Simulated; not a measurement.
# How long does r²SCAN take for Mg5Hg3?

The system is a crystal of composition Mg5Hg3. A relaxation of cell and atoms at the r²SCAN level (16 atoms, 6×6×6 k mesh) took 2.6 min, on 4 threads of an Arm Neoverse V1. Every run below took under ten minutes.

Starting cell: 16 atoms, space group P6_3/mcm, edges of 8.227, 8.227 and 5.869 Å, angles of 90°, 90° and 120°, 21.50 Å³ per atom. Relaxations of cell and atoms, computed with an electronic-structure code. Settings: a 6×6×6 k mesh; no spin polarisation.

| Method | Basis | Relaxed volume (Å³/atom) | Gap (eV) | Wall time | Hardware |
| --- | --- | --- | --- | --- | --- |
| PBE | PAW, 420 eV | 22.25 | none | 7.3 min | 1 thread, Arm Neoverse V2 |
| r²SCAN | PAW, 500 eV | 21.52 | none | 2.6 min | 4 threads, Arm Neoverse V1 |

No ratio is drawn from the two times, since the runs differ in hardware and settings.

The r²SCAN run was launched with `dft run input.yaml --threads 4 --pin off --max-ram 8192MiB --backend cpu --events-out ev --progress --plain --runs-dir out`.

Each time is the wall time of a single run on a host shared with other jobs, which makes it rough. The program was a development build of December 2026, and later builds may differ in speed. Results belong to these settings; their convergence is not shown here.
